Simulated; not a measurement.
# The cost of calculations on As5Se2

As5Se2 has 7 atoms, and is taken here with a charge of +1 and with spin multiplicity 5, which need not be its ground state. A run at the MP2/def2-SVP level (224 basis functions) took 37 s, on 4 threads of an Arm Neoverse V2, building on an earlier run. Every run below took under a minute.

Neighbour distances: As–Se 2.23 to 2.40 Å, As–As 2.44 to 2.56 Å. Single points, computed with an electronic-structure code. Settings: def2-SVP (224 functions); unrestricted; no search from other starts; started from an earlier run. Hardware for each run: 4 threads of an Arm Neoverse V2.
- PBE-D4: 9.0 s; energy −15978.02592 hartree
- r²SCAN-D4: 22 s; energy −15980.35233 hartree
- HF: 35 s; energy −15968.54604 hartree
- B3LYP-D4: 27 s; energy −15980.65743 hartree
- PBE0-D4: 27 s; energy −15978.46541 hartree
- MP2 (63 frozen orbitals): 37 s; energy −15970.09233 hartree, correlation energy −1.54629 hartree

No ratio to PBE-D4 is drawn for the higher levels, because of a start from an earlier run.

The MP2 run was launched with `dft run in.yaml --threads 4 --pin off --events-out ev --progress --plain --max-ram 6963MiB`.

Times are wall-clock times, each measured once on a host shared with other jobs, which makes it rough. The times of the program are those of a development build of December 2026. The results hold for the settings shown, and need not be converged.
